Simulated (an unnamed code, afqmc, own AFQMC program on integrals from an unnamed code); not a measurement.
# GeN at 14 levels of theory: results, times and hardware

GeN has 2 atoms, and is taken here with a charge of +1 and with spin multiplicity 1.

Neighbour distances: Ge–N 1.90 Å. The geometry need not be a minimum. Single points, computed with the unnamed code.

| Method | Basis | Energy (hartree) | Correlation energy (hartree) | Wall time | Hardware | Notes |
| --- | --- | --- | --- | --- | --- | --- |
| PBE | cc-pVTZ (73 functions) | −2130.95949 | – | 11 s | 1 thread, AMD EPYC 7R13 (Zen 3) | unrestricted |
| r²SCAN | cc-pVTZ (73 functions) | −2131.29276 | – | 22 s | 1 thread, AMD EPYC 7R13 (Zen 3) | unrestricted; also forces |
| HF | cc-pVTZ (73 functions) | −2129.47373 | – | 7.5 s | 1 thread, AMD EPYC 7R13 (Zen 3) | unrestricted |
| B3LYP | cc-pVTZ (73 functions) | −2131.38424 | – | 14 s | 1 thread, AMD EPYC 7R13 (Zen 3) | unrestricted |
| r²SCANh | cc-pVTZ (73 functions) | −2131.28152 | – | 27 s | 1 thread, AMD EPYC 7R13 (Zen 3) | unrestricted |
| ωB97M-V | cc-pVTZ (73 functions) | −2131.20626 | – | 29 s | 1 thread, AMD EPYC 7R13 (Zen 3) | unrestricted; also forces |
| B2PLYP | cc-pVTZ (73 functions) | −2130.88697 | – | 9.5 s | 1 thread, AMD EPYC 7R13 (Zen 3) | 15 frozen orbitals; unrestricted |
| RPA@PBE | cc-pVTZ (73 functions) | −2129.81606 | −0.37816 | 13 s | 1 thread, AMD EPYC 7R13 (Zen 3) | 15 frozen orbitals; unrestricted |
| SC-NEVPT2(2,2) | 6-31G (38 functions) | −2129.11564 | – | 4.4 s | 1 thread, Arm Neoverse V1 | frozen core |
| CCSD(T) | cc-pVTZ (73 functions) | −2129.66505 | −0.25619 | 14 s | 1 thread, AMD EPYC 7R13 (Zen 3) | 15 frozen orbitals; also forces |
| CCSD(T) | def2-QZVPP (146 functions) | −2129.68410 | −0.26863 | 52 s | 1 thread, Arm Neoverse V2 | 15 frozen orbitals |
| full CI | cc-pVDZ (41 functions) | −2129.54700 | – | 12 s | 1 × NVIDIA H100 + 2 threads, AMD EPYC 7R13 (Zen 3) | 15 frozen orbitals |

No ratio to PBE/cc-pVTZ is drawn for the higher levels, because of different hardware or settings or searches for a lower state. ⟨S²⟩ of the unrestricted determinant reaches 1.01, against 0.00 for a pure spin state.

Another geometry was used too. Neighbour distances: Ge–N 1.74 Å. Single point, computed with afqmc (an in-house AFQMC program). Settings: cc-pVTZ (73 functions); 8 correlated electrons; integrals made beforehand. AFQMC/CISD (phaseless, with the CISD trial state; statistical error 0.25 millihartree) result: energy −2129.66500 hartree.

Another geometry was used too. Neighbour distances: Ge–N 2.31 Å. The geometry need not be a minimum. Single points, run with the unnamed code. Each one ran with 1 thread of an Arm Neoverse V1.

| Method | Basis | Energy (hartree) | Correlation energy (hartree) | Wall time | Notes |
| --- | --- | --- | --- | --- | --- |
| PBE | 6-31G (38 functions) | −2130.52061 | – | 7.5 s | unrestricted |
| MP2 | cc-pVTZ (73 functions) | −2129.58011 | −0.21781 | 5.5 s | 15 frozen orbitals; density fitting |
| CCSDT(Q) | 6-31G (38 functions) | −2129.13835 | −0.17337 | 8.5 s | 15 frozen orbitals |

No ratio to PBE/6-31G is drawn for MP2/cc-pVTZ or CCSDT(Q)/6-31G, since the runs differ in settings. ⟨S²⟩ of the unrestricted determinant reaches 1.00, against 0.00 for a pure spin state. The T1 diagnostic reaches 0.077, so coupled cluster is less dependable here than usual.

The AFQMC/CISD/cc-pVTZ run was launched with `afqmc ham --method phaseless --trial cisd --walkers 4000 --populations 20 --least-time 60 --time-step 0.005 --steps-per-block 50 --equilibration-blocks 28 --max-blocks 4000 --target-error 0.00017 --factor-cut 1e-05 --seed 6232 --release-times 0.24,0.5,1,1.5 --release-step 0.02 --release-every 3 --taylor-order 6`.

Times are wall-clock times, each measured once on a shared host, where other jobs can slow it. Other jobs may have used the GPU too. The times of the unnamed code are those of a development build of December 2026. Unless noted, its times include a search for a lower state from other starts. Results belong to these settings; their convergence is not shown here.
